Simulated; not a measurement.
What HF and r²SCAN cost for C5H8OSi

C5H8OSi (SMILES CC1=C(O)[SiH2]C=C1) has 15 atoms, and is taken here as neutral and with spin multiplicity 1. A run at the r²SCAN-D4/def2-SVP level (142 basis functions) finished in 2.9 s, on 2 threads of an Intel Xeon at 2.7 GHz. Every run below took under ten seconds.

Neighbour distances include: Si–C 1.88 to 1.90 Å, C–O 1.36 Å, C–C 1.34 to 1.50 Å, Si–H 1.46 Å. Single points, run with an electronic-structure code. Each run used 2 threads of an Intel Xeon at 2.7 GHz.

Method     Basis                     Energy (hartree)  HOMO–LUMO gap (eV)  Wall time  Notes
r²SCAN-D4  def2-SVP (142 functions)  −559.54928        3.16                2.9 s      no search from other starts
HF         STO-3G (47 functions)     −551.08482        –                   0.45 s

No cost ratio is given, since the runs differ in settings.

The r²SCAN-D4/def2-SVP run was launched with:
    dft run input.yaml --threads 2 --pin off --max-ram 5220MiB --events-out events.jsonl --progress --plain --runs-dir runs

Times are wall-clock times, each measured once on a host shared with other jobs, which makes it rough. The times of the program are those of a development build of December 2026. Unless noted, its times include a search for a lower state from other starts. The results hold for the settings shown, and need not be converged.
